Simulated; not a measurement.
Timings for MgCd3S4: PBE and r²SCAN

The system is a crystal of composition MgCd3S4. A run at the r²SCAN level (8 atoms, 4×4×4 k mesh) finished in 8.1 s, on 2 threads of an Arm Neoverse V2. Every run below took under ten seconds.

Cell: 8 atoms, space group P-43m, edges of 5.822 Å, angles of 90°, 24.67 Å³ per atom. Single points with forces and stress, computed with an electronic-structure code. Settings: a 4×4×4 k mesh; no spin polarisation. Hardware for each run: 2 threads of an Arm Neoverse V2.

Method  Basis        Gap (eV)  Pressure (GPa)  Largest force (eV/Å)  Wall time  Notes
PBE     PAW, 420 eV  1.64      1.3             0.011                 4.8 s      also bands on a path
r²SCAN  PAW, 500 eV  2.12      0.0             0.004                 8.1 s

No cost ratio is given, since the runs differ in settings.

The r²SCAN run was launched with:
    dft run input.yaml --threads 2 --pin off --max-ram 3686MiB --backend cpu --events-out ev --progress --plain --runs-dir out

Each time is the wall time of a single run on a shared host, where other jobs can slow it. The times of the program are those of a development build of December 2026. Gaps are read on the k mesh, which can miss the band edges. Results belong to these settings; their convergence is not shown here.
